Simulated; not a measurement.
# Timings for W23Se47Br: PBE, HSE06 and more

The system is a supercell of composition W23Se47Br with a charge of −1 per cell. A run at the HSE06 level (71 atoms, 1×1×1 shifted k mesh) took 2.3 min, on one NVIDIA H100 GPU and 4 threads of an AMD EPYC 7R13 (Zen 3), building on an earlier run. Every run below took under five minutes.

Cell: 71 atoms, edges of 11.258, 11.258 and 12.826 Å, angles of 90°, 90° and 120°, 19.83 Å³ per atom. Single points with forces, run with an electronic-structure code. Settings: spin-polarised; total moment held. Each run used one NVIDIA H100 GPU and 4 threads of an AMD EPYC 7R13 (Zen 3).
- PBE (plane waves to 420 eV with PAW (an earlier set); 2×2×2 shifted mesh; started from an earlier run; also populations, field gradients and analysis of states): 45 s; gap 0.12 eV, largest force 0.157 eV/Å, net moment 2.00 μB
- r²SCAN (plane waves to 500 eV with PAW (an earlier set); 2×2×2 shifted mesh): 31 s; gap 0.25 eV, largest force 0.425 eV/Å, net moment 2.00 μB
- HSE06 (plane waves to 420 eV with PAW (an earlier set); 1×1×1 shifted mesh; started from an earlier run; also populations, field gradients and analysis of states): 2.3 min; largest force 0.580 eV/Å

No ratio to PBE is drawn for r²SCAN or HSE06, since the runs differ in settings. At one k point in this cell, the results of HSE06 may be off.

Times are wall-clock times, each measured once on a shared host, where other jobs can slow it. Other jobs may have used the GPU too. The times of the program are those of a development build of December 2026. With spin, its times can include a search for a lower state. Gaps lie between the cell's highest filled and lowest empty level on the k mesh. The results hold for the settings shown, and need not be converged.
